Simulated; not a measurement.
# The cost of calculations on SnSi2N2H8

SnSi2N2H8 (SMILES [SiH3]N[SiH2][NH][SnH]) has 13 atoms, and is taken here as neutral and with spin multiplicity 3, which need not be its ground state. A run at the PBE0/def2-SVPD level (184 basis functions) finished in 12 s, on 2 threads of an Intel Xeon Platinum 8488C (Sapphire Rapids). Every run below took under a minute.

Neighbour distances include: Sn–N 2.06 Å, Si–N 1.74 Å, Sn–H 1.79 Å, Si–H 1.49 to 1.50 Å. Single point, run with an electronic-structure code. Settings: def2-SVPD (184 functions); unrestricted; core potential. PBE0 took 12 s on 2 threads of an Intel Xeon Platinum 8488C (Sapphire Rapids). Result: energy −906.94958 hartree.

Another geometry was used too. Neighbour distances include: Sn–N 2.06 Å, Si–N 1.73 to 1.74 Å, Sn–H 1.84 Å, Si–H 1.46 to 1.47 Å. Single point, computed with an electronic-structure code. Settings: def2-SVP (130 functions); unrestricted; no search from other starts; core potential. r²SCAN-D4 took 4.2 s on 2 threads of an Intel Xeon Platinum 8488C (Sapphire Rapids). Result: energy −907.26713 hartree.

The PBE0/def2-SVPD run was launched with `dft run input.yaml --threads 2 --pin off --max-ram 6090MiB --events-out events.jsonl --progress --plain --runs-dir runs`.

Times are wall-clock times, each measured once on a shared host, where other jobs can slow it. The times of the program are those of a development build of December 2026. Unless noted, its times include a search for a lower state from other starts. The results hold for the settings shown, and need not be converged.
